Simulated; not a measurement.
# The cost of calculations on AlSnH3OBr

AlSnH3OBr has 7 atoms, and is taken here as neutral and with spin multiplicity 2. A run at the r²SCAN-D4/def2-SVP level (105 basis functions) needed 4.8 s, on 2 threads of an Arm Neoverse V2. Every run below took under ten seconds.

Neighbour distances include: Sn–Br 2.64 Å, Al–Sn 2.88 Å, Al–Br 2.51 Å, Al–O 1.64 Å. Single points, computed with an electronic-structure code. Settings: unrestricted. Each one ran with 2 threads of an Arm Neoverse V2.
- r²SCAN-D4 (def2-SVP, 105 functions; no search from other starts; core potential): 4.8 s; energy −3107.56045 hartree
- HF (STO-3G, 62 functions): 1.4 s; energy −8822.57459 hartree

No cost ratio is given, since the runs differ in settings.

The r²SCAN-D4/def2-SVP run was launched with `dft run input.yaml --threads 2 --pin off --max-ram 4350MiB --events-out events.jsonl --progress --plain --runs-dir runs`.

Each time is the wall time of a single run on a host shared with other jobs, which makes it rough. The times of the program are those of a development build of December 2026. Unless noted, its times include a search for a lower state from other starts. Results belong to these settings; their convergence is not shown here.
